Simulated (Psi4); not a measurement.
# CH5BS: results and run times by method

CH5BS has 8 atoms, and is taken here with a charge of −1 and with spin multiplicity 2. A run at the MP2/6-311+G** level (104 basis functions) needed 7.5 s in Psi4, on 1 thread of an Intel Xeon 6975P-C (Granite Rapids). Every run below took under ten seconds.

Neighbour distances include: B–S 1.78 Å, B–C 1.56 Å, S–H 1.34 Å, C–H 1.09 to 1.10 Å. Single points, run with Psi4 1.11. Settings: 6-311+G** (104 functions); unrestricted. Each one ran with 1 thread of an Intel Xeon 6975P-C (Granite Rapids).

| Method | Energy (hartree) | Correlation energy (hartree) | Wall time | Notes |
| --- | --- | --- | --- | --- |
| HF | −462.98212 | – | 4.5 s |  |
| MP2 | −463.38323 | −0.40111 | 7.5 s | 7 frozen orbitals |

No cost ratio is given, since the runs differ in settings. The highest filled level lies above zero in at least one run, where the extra charge is then held only by the finite basis.

The MP2 run was launched with `psi4 calc.in calc.out -n 1`.

Each time is the wall time of a single run on a host shared with other jobs, which makes it rough. Results belong to these settings; their convergence is not shown here.
